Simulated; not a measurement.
# Timings for CH5ClOSSi: PBE, CCSD(T) and more

CH5ClOSSi has 10 atoms, and is taken here with a charge of +1 and with spin multiplicity 2. A run at the CCSD(T)/def2-TZVPP level (258 basis functions) finished in 25 s, on one NVIDIA H100 GPU and 2 threads of an AMD EPYC 7R13 (Zen 3). Every run below took under five minutes.

Neighbour distances include: Si–Cl 2.04 Å, Si–S 2.12 Å, Si–O 1.63 Å, C–O 1.41 Å. Single points, computed with an electronic-structure code. Settings: unrestricted.

| Method | Basis | Energy (hartree) | Correlation energy (hartree) | Wall time | Hardware | Notes |
| --- | --- | --- | --- | --- | --- | --- |
| PBE-D4 | def2-TZVPP (258 functions) | −1263.43697 | – | 37 s | 2 threads, AMD EPYC 7R13 (Zen 3) |  |
| r²SCAN-D4 | def2-TZVPP (258 functions) | −1263.92846 | – | 56 s | 2 threads, AMD EPYC 7R13 (Zen 3) |  |
| B3LYP-D4 | def2-TZVPP (258 functions) | −1264.13330 | – | 43 s | 2 threads, AMD EPYC 7R13 (Zen 3) |  |
| PBE0-D4 | def2-TZVPP (258 functions) | −1263.52802 | – | 39 s | 2 threads, AMD EPYC 7R13 (Zen 3) |  |
| ωB97M-V | def2-TZVPP (258 functions) | −1263.94620 | – | 97 s | 2 threads, AMD EPYC 7R13 (Zen 3) |  |
| B2PLYP | def2-TZVPP (258 functions) | −1263.59696 | – | 30 s | 2 threads, AMD EPYC 7R13 (Zen 3) | 17 frozen orbitals |
| MP2 | def2-QZVPP (474 functions) | −1262.44901 | −0.92655 | 23 s | 1 × NVIDIA H100 + 2 threads, AMD EPYC 7R13 (Zen 3) | 17 frozen orbitals |
| CCSD(T) | def2-TZVPP (258 functions) | −1262.43633 | −0.95303 | 25 s | 1 × NVIDIA H100 + 2 threads, AMD EPYC 7R13 (Zen 3) | 17 frozen orbitals |

No ratio to PBE-D4/def2-TZVPP is drawn for the higher levels, because of different hardware or settings or searches for a lower state. A busy host probably lengthened the runs of MP2/def2-QZVPP and CCSD(T)/def2-TZVPP.

The CCSD(T)/def2-TZVPP run was launched with `dft run in.yaml --threads 2 --pin off --events-out ev --progress --plain --max-ram 32768MiB --backend cuda --devices 0, --max-vram 18GiB`.

Times are wall-clock times, each measured once on a shared host, where other jobs can slow it. Other jobs may have used the GPU too. The program was a development build of December 2026, and later builds may differ in speed. Unless noted, its times include a search for a lower state from other starts. The results hold for the settings shown, and need not be converged.
